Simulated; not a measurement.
# Timings for AlGeHF3: HF and r²SCAN

AlGeHF3 has 6 atoms, and is taken here with a charge of +1 and with spin multiplicity 1. A run at the r²SCAN-D4/def2-SVP level (97 basis functions) took 1.1 s, on 2 threads of an Intel Xeon 6975P-C (Granite Rapids).

Neighbour distances: Ge–F 1.72 Å, Al–F 1.69 to 1.70 Å, Al–H 1.47 Å. No bond of normal length joins AlHF2 and GeF, which come within 2.52 Å. Single points, run with an electronic-structure code. Each run used 2 threads of an Intel Xeon 6975P-C (Granite Rapids).
- r²SCAN-D4 (def2-SVP, 97 functions; no search from other starts): 1.1 s; energy −2618.72338 hartree, HOMO–LUMO gap 5.49 eV
- HF (STO-3G, 43 functions): 0.20 s; energy −2585.38324 hartree

No ratio is drawn from the two times, since the runs differ in settings.

The r²SCAN-D4/def2-SVP run was launched with `dft run input.yaml --threads 2 --pin off --max-ram 4350MiB --events-out events.jsonl --progress --plain --runs-dir runs`.

Times are wall-clock times, each measured once on a host shared with other jobs, which makes it rough. The program was a development build of December 2026, and later builds may differ in speed. Unless noted, its times include a search for a lower state from other starts. The results hold for the settings shown, and need not be converged.
